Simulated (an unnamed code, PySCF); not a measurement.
# The cost of calculations on C5H4ClFO2

C5H4ClFO2 (SMILES FCC1=C(Cl)OC=CO1) has 13 atoms, and is taken here as neutral and with spin multiplicity 1.

Neighbour distances include: C–Cl 1.71 Å, C–F 1.38 Å, C–O 1.37 to 1.40 Å, C–C 1.32 to 1.50 Å. Single points, run with the unnamed code. Hardware for each run: 4 threads of an Arm Neoverse V2.

| Method | Basis | Energy (hartree) | Wall time | Notes |
| --- | --- | --- | --- | --- |
| r²SCAN-D4 | def2-SVP (150 functions) | −902.61001 | 1.7 s | no search from other starts |
| HF | STO-3G (53 functions) | −889.58402 | 0.20 s |  |

No cost ratio is given, since the runs differ in settings.

Neighbour distances include: C–Cl 1.71 Å, C–F 1.38 Å, C–O 1.37 to 1.40 Å, C–C 1.32 to 1.50 Å. NMR calculation with fields on a grid, run with PySCF 2.14.0 (with in-house routines). Settings: pcSseg-1 (180 functions); density fitting; HSE06. Result: mean C shielding 57.7 ppm, mean H shielding 26.36 ppm, HOMO–LUMO gap 4.48 eV.

The r²SCAN-D4/def2-SVP run was launched with `dft run input.yaml --threads 4 --pin off --max-ram 7830MiB --events-out events.jsonl --progress --plain --runs-dir runs`.

Times are wall-clock times, each measured once on a shared host, where other jobs can slow it. The unnamed code was a development build of December 2026, and later builds may differ in speed. Unless noted, its times include a search for a lower state from other starts. The results hold for the settings shown, and need not be converged.
